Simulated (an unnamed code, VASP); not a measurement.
# The cost of calculations on CdGaH5

The system is a crystal of composition CdGaH5. A relaxation of cell and atoms at the r²SCAN+rVV10 level (7 atoms, 8×8×8 k mesh) took 47 min in VASP, with 1 MPI rank on an Intel Xeon (Emerald Rapids).

Starting cell: 7 atoms, space group Immm, edges of 5.149 Å, angles of 140.8°, 105.2° and 87.8°, 11.44 Å³ per atom. Relaxation of cell and atoms, computed with VASP 6.6.1. Settings: plane waves to 550 eV with PAW (Cd, Ga_d, H); an 8×8×8 k mesh; no spin polarisation. r²SCAN+rVV10 took 47 min with 1 MPI rank on an Intel Xeon (Emerald Rapids). Result: relaxed volume 11.55 Å³/atom, no gap.

The time of r²SCAN+rVV10 includes a first relaxation with PBE, which took 14 min.

Starting cell: 7 atoms, space group Immm, edges of 5.185 Å, angles of 139.3°, 106.4° and 87.7°, 11.97 Å³ per atom. Relaxation of cell and atoms, run with the unnamed code. Further output: fields on a grid. Settings: plane waves to 420 eV with PAW; a 6×6×6 k mesh; no spin polarisation; PBEsol. Result: relaxed volume 11.44 Å³/atom, no gap.

Each step of the r²SCAN+rVV10 run was launched with `mpirun -np 1 vasp_std > vasp.out`.

Each time is the wall time of a single run on a host shared with other jobs, which makes it rough. The results hold for the settings shown, and need not be converged.
